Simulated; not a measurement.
# How long does r²SCAN take for CFMgSi?

CFMgSi has 4 atoms, and is taken here with a charge of −1 and with spin multiplicity 1. A run at the r²SCAN-D4/def2-SVPD level (88 basis functions) finished in 1.4 s, on 2 threads of an Arm Neoverse V1. Every run below took under ten seconds.

Neighbour distances: Mg–Si 2.56 Å, Mg–F 1.89 Å, Si–C 1.76 Å, Mg–C 2.11 Å. Single points, computed with an electronic-structure code. Each run used 2 threads of an Arm Neoverse V1.
- r²SCAN-D4 (def2-SVPD, 88 functions; no search from other starts): 1.4 s; energy −627.14601 hartree
- HF (STO-3G, 28 functions): 0.12 s; energy −617.74860 hartree

No cost ratio is given, since the runs differ in settings.

The r²SCAN-D4/def2-SVPD run was launched with `dft run input.yaml --threads 2 --pin off --max-ram 4350MiB --events-out events.jsonl --progress --plain --runs-dir runs`.

Times are wall-clock times, each measured once on a host shared with other jobs, which makes it rough. The program was a development build of December 2026, and later builds may differ in speed. Unless noted, its times include a search for a lower state from other starts. The results hold for the settings shown, and need not be converged.
